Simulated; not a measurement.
# C2H5F2GaO: results and run times by method

C2H5F2GaO (SMILES CO[CH2][Ga]([F])[F]) has 11 atoms, and is taken here as neutral and with spin multiplicity 1. A run at the r²SCAN-D4/def2-SVP level (127 basis functions) took 1.4 s, on 2 threads of an Intel Xeon 6975P-C (Granite Rapids). Every run below took under ten seconds.

Neighbour distances: Ga–F 1.75 to 1.77 Å, Ga–C 2.06 Å, C–O 1.39 to 1.41 Å, C–H 1.09 to 1.10 Å. Single points, run with an electronic-structure code. Each one ran with 2 threads of an Intel Xeon 6975P-C (Granite Rapids).
- r²SCAN-D4 (def2-SVP, 127 functions; no search from other starts): 1.4 s; energy −2278.34340 hartree, HOMO–LUMO gap 4.95 eV
- HF (STO-3G, 48 functions): 0.24 s; energy −2248.50473 hartree

No cost ratio is given, since the runs differ in settings.

The r²SCAN-D4/def2-SVP run was launched with `dft run input.yaml --threads 2 --pin off --max-ram 6090MiB --events-out events.jsonl --progress --plain --runs-dir runs`.

Times are wall-clock times, each measured once on a shared host, where other jobs can slow it. The times of the program are those of a development build of December 2026. Unless noted, its times include a search for a lower state from other starts. Results belong to these settings; their convergence is not shown here.
